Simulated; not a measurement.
# What HF and r²SCAN cost for AlN2H5S

AlN2H5S has 9 atoms, and is taken here as neutral and with spin multiplicity 1. A run at the r²SCAN-D4/def2-SVP level (89 basis functions) needed 0.86 s, on 2 threads of an Intel Xeon 6975P-C (Granite Rapids). Every run below took under ten seconds.

Neighbour distances include: Al–S 2.46 Å, N–S 1.73 Å, Al–N 1.78 to 1.81 Å, S–H 1.35 Å. Single points, computed with an electronic-structure code. Hardware for each run: 2 threads of an Intel Xeon 6975P-C (Granite Rapids).
- r²SCAN-D4 (def2-SVP, 89 functions; no search from other starts): 0.86 s; energy −752.76341 hartree, HOMO–LUMO gap 5.08 eV
- HF (STO-3G, 33 functions): 0.12 s; energy −742.59567 hartree

No cost ratio is given, since the runs differ in settings.

The r²SCAN-D4/def2-SVP run was launched with `dft run input.yaml --threads 2 --pin off --max-ram 5220MiB --events-out events.jsonl --progress --plain --runs-dir runs`.

Each time is the wall time of a single run on a shared host, where other jobs can slow it. The times of the program are those of a development build of December 2026. Unless noted, its times include a search for a lower state from other starts. The results hold for the settings shown, and need not be converged.
